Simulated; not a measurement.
# C5H5B: results and run times by method

C5H5B (SMILES BC(C#C)C#C) has 11 atoms, and is taken here as neutral and with spin multiplicity 1. A run at the CCSD(T)/def2-SVP level (109 basis functions) finished in 5.4 s, on 2 threads of an Intel Xeon 6975P-C (Granite Rapids). Every run below took under ten seconds.

Neighbour distances: C–C 1.22 to 1.46 Å, B–C 1.58 Å, C–H 1.08 to 1.14 Å, B–H 1.21 Å. Single points, run with an electronic-structure code. Each one ran with 2 threads of an Intel Xeon 6975P-C (Granite Rapids).

| Method | Basis | Energy (hartree) | Correlation energy (hartree) | Wall time | Notes |
| --- | --- | --- | --- | --- | --- |
| MP2 | def2-TZVPP (256 functions) | −217.71243 | −0.86583 | 4.2 s | 6 frozen orbitals |
| CCSD(T) | def2-SVP (109 functions) | −217.40155 | −0.79423 | 5.4 s | 6 frozen orbitals |

No ratio is drawn from the two times, since the runs differ in settings.

Another geometry was used too. Neighbour distances: C–C 1.20 to 1.46 Å, B–C 1.58 Å, C–H 1.05 to 1.11 Å, B–H 1.17 Å. Single point, computed with an electronic-structure code. Settings: def2-SVP (109 functions); no search from other starts. r²SCAN-D4 took 0.89 s on 2 threads of an Intel Xeon 6975P-C (Granite Rapids). Result: energy −217.89741 hartree, HOMO–LUMO gap 4.06 eV.

The CCSD(T)/def2-SVP run was launched with `dft run input.yaml --threads 2 --pin off --max-ram 5220MiB --events-out events.jsonl --progress --plain --runs-dir runs`.

Each time is the wall time of a single run on a host shared with other jobs, which makes it rough. The times of the program are those of a development build of December 2026. Unless noted, its times include a search for a lower state from other starts. Results belong to these settings; their convergence is not shown here.
